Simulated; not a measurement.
# BI3 at 3 levels of theory: results, times and hardware

The system is a crystal of composition BI3. A run at the HSE06 level (8 atoms, 3×3×2 k mesh) needed 2.2 min, on 2 threads of an Arm Neoverse N1. Every run below took under ten minutes.

Cell: 8 atoms, space group P6_3/m, edges of 6.991, 6.991 and 7.364 Å, angles of 90°, 90° and 120°, 38.96 Å³ per atom. Single points with forces and stress, run with an electronic-structure code. Settings: no spin polarisation.

| Method | Basis | k mesh | Gap (eV) | Pressure (GPa) | Largest force (eV/Å) | Wall time | Hardware | Notes |
| --- | --- | --- | --- | --- | --- | --- | --- | --- |
| PBE | PAW, 420 eV | 3×3×4 | 2.56 | 1.3 | 0.191 | 7.6 s | 1 thread, Arm Neoverse V2 |  |
| r²SCAN | PAW, 500 eV | 6×6×4 | 2.91 | 0.8 | 0.128 | 2.1 min | 2 threads, Arm Neoverse N1 | also Bader charges and fields on a grid |
| HSE06 | PAW, 420 eV | 3×3×2 | 3.59 | 0.7 | 0.056 | 2.2 min | 2 threads, Arm Neoverse N1 | also populations and field gradients |

No ratio to PBE is drawn for r²SCAN or HSE06, since the runs differ in hardware and settings.

The starting cell is the same as above. Relaxations of cell and atoms, computed with an electronic-structure code. Settings: a 6×6×4 k mesh; no spin polarisation.

| Method | Basis | Relaxed volume (Å³/atom) | Gap (eV) | Wall time | Hardware |
| --- | --- | --- | --- | --- | --- |
| PBE | PAW, 420 eV | 52.44 | 2.70 | 6.0 min | 1 thread, Arm Neoverse V2 |
| r²SCAN | PAW (an earlier set), 500 eV | 42.43 | 3.02 | 56 s | 2 threads, AMD EPYC 9R45 (Zen 5) |

No ratio is drawn from the two times, since the runs differ in hardware and settings.

The HSE06 run was launched with `dft run input.yaml --threads 2 --pin off --max-ram 5120MiB --backend cpu --events-out ev --progress --plain --runs-dir out`.

Each time is the wall time of a single run on a host shared with other jobs, which makes it rough. The times of the program are those of a development build of December 2026. Gaps are read on the k mesh, which can miss the band edges. The results hold for the settings shown, and need not be converged.
